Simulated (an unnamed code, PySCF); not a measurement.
The cost of calculations on C2H9NSSi3

C2H9NSSi3 (SMILES [SiH3]C(=C=S)N([SiH3])[SiH3]) has 16 atoms, and is taken here as neutral and with spin multiplicity 1. A run at the CCSD(T)/def2-SVP level (159 basis functions) needed 33 s in the unnamed code, on 4 threads of an Arm Neoverse V1.

Neighbour distances include: C–S 1.57 Å, Si–N 1.77 Å, Si–C 1.89 Å, C–N 1.45 Å. Single points, run with the unnamed code. Each run used 4 threads of an Arm Neoverse V1.

Method   Basis                       Energy (hartree)  Correlation energy (hartree)  Wall time  Notes
MP2      def2-TZVPP (387 functions)  −1400.88977       −1.06680                      19 s       23 frozen orbitals
CCSD(T)  def2-SVP (159 functions)    −1400.19939       −0.97546                      33 s       23 frozen orbitals

No ratio is drawn from the two times, since the runs differ in settings.

Another geometry was used too. Neighbour distances include: C–S 1.57 Å, Si–N 1.74 to 1.75 Å, Si–C 1.90 Å, C–N 1.40 Å. NMR calculation with field gradients and a triplet excitation, computed with PySCF 2.14.0 (with in-house routines). Settings: pcSseg-1 (192 functions); density fitting; PBE0. Result: mean C shielding −2.2 ppm, mean H shielding 26.92 ppm, HOMO–LUMO gap 3.29 eV.

Neighbour distances include: C–S 1.57 Å, Si–N 1.74 to 1.75 Å, Si–C 1.90 Å, C–N 1.40 Å. Single point, run with the unnamed code. Settings: def2-SVP (159 functions); no search from other starts. r²SCAN-D4 took 2.8 s on 4 threads of an Arm Neoverse V1. Result: energy −1402.33101 hartree.

The CCSD(T)/def2-SVP run was launched with:
    dft run input.yaml --threads 4 --pin off --max-ram 7830MiB --events-out events.jsonl --progress --plain --runs-dir runs

Each time is the wall time of a single run on a shared host, where other jobs can slow it. The unnamed code was a development build of December 2026, and later builds may differ in speed. Unless noted, its times include a search for a lower state from other starts. Results belong to these settings; their convergence is not shown here.
